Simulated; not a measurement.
# What r²SCAN and CCSD(T) cost for Si3H4F

Si3H4F (SMILES F[SiH]=[Si][SiH3]) has 8 atoms, and is taken here as neutral and with spin multiplicity 2. A run at the CCSD(T)/def2-SVP level (88 basis functions) finished in 12 s, on 2 threads of an Intel Xeon Platinum 8259CL (Cascade Lake). Every run below took under a minute.

Neighbour distances: Si–Si 2.25 to 2.40 Å, Si–F 1.63 Å, Si–H 1.50 Å. Single points, run with an electronic-structure code. Settings: unrestricted. Hardware for each run: 2 threads of an Intel Xeon Platinum 8259CL (Cascade Lake).

| Method | Basis | Energy (hartree) | Correlation energy (hartree) | Dipole (D) | Wall time | Notes |
| --- | --- | --- | --- | --- | --- | --- |
| PBE0 | def2-TZVPD (205 functions) | −970.30779 | – | 1.27 | 16 s | also forces |
| MP2 | def2-TZVPP (213 functions) | −969.19637 | −0.58319 | – | 16 s | 16 frozen orbitals |
| CCSD(T) | def2-SVP (88 functions) | −968.69012 | −0.51950 | – | 12 s | 16 frozen orbitals |

No ratio to PBE0/def2-TZVPD is drawn for MP2/def2-TZVPP or CCSD(T)/def2-SVP, since the runs differ in settings.

Another geometry was used too. Neighbour distances: Si–Si 2.23 to 2.32 Å, Si–F 1.65 Å, Si–H 1.46 to 1.48 Å. Single point, run with an electronic-structure code. Settings: def2-SVP (88 functions); unrestricted; no search from other starts. r²SCAN-D4 took 3.0 s on 2 threads of an Intel Xeon Platinum 8259CL (Cascade Lake). Result: energy −970.20526 hartree.

The CCSD(T)/def2-SVP run was launched with `dft run input.yaml --threads 2 --pin off --max-ram 4350MiB --events-out events.jsonl --progress --plain --runs-dir runs`.

Times are wall-clock times, each measured once on a shared host, where other jobs can slow it. The program was a development build of December 2026, and later builds may differ in speed. Unless noted, its times include a search for a lower state from other starts. Results belong to these settings; their convergence is not shown here.
